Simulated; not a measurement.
Li11: results and run times by method

Li11 has 11 atoms, and is taken here with a charge of −1 and with spin multiplicity 1. A run at the CCSD(T)/def2-TZVPD level (187 basis functions) took 96 s, on 4 threads of an Arm Neoverse V1, building on an earlier run. Every run below took under five minutes.

Neighbour distances: Li–Li 2.78 to 3.18 Å. Single points, run with an electronic-structure code. Settings: def2-TZVPD (187 functions); no search from other starts; started from an earlier run. Each one ran with 4 threads of an Arm Neoverse V1.

Method   Energy (hartree)  Correlation energy (hartree)  HOMO–LUMO gap (eV)  Wall time  Notes
PBE      −82.51962         –                             0.57                3.1 s      also forces
r²SCAN   −82.69424         –                             0.66                6.5 s
HF       −81.90910         –                             3.32                1.2 s
PBE0     −82.55679         –                             1.33                4.5 s
r²SCAN0  −82.68419         –                             1.37                6.5 s
CCSD(T)  −82.53657         −0.62747                      –                   96 s       no frozen orbitals

No ratio to PBE is drawn for the higher levels, since the runs differ in settings.

The CCSD(T) run was launched with:
    dft run in.yaml --threads 4 --pin off --events-out ev --progress --plain --max-ram 3916MiB

Times are wall-clock times, each measured once on a shared host, where other jobs can slow it. The program was a development build of December 2026, and later builds may differ in speed. The results hold for the settings shown, and need not be converged.
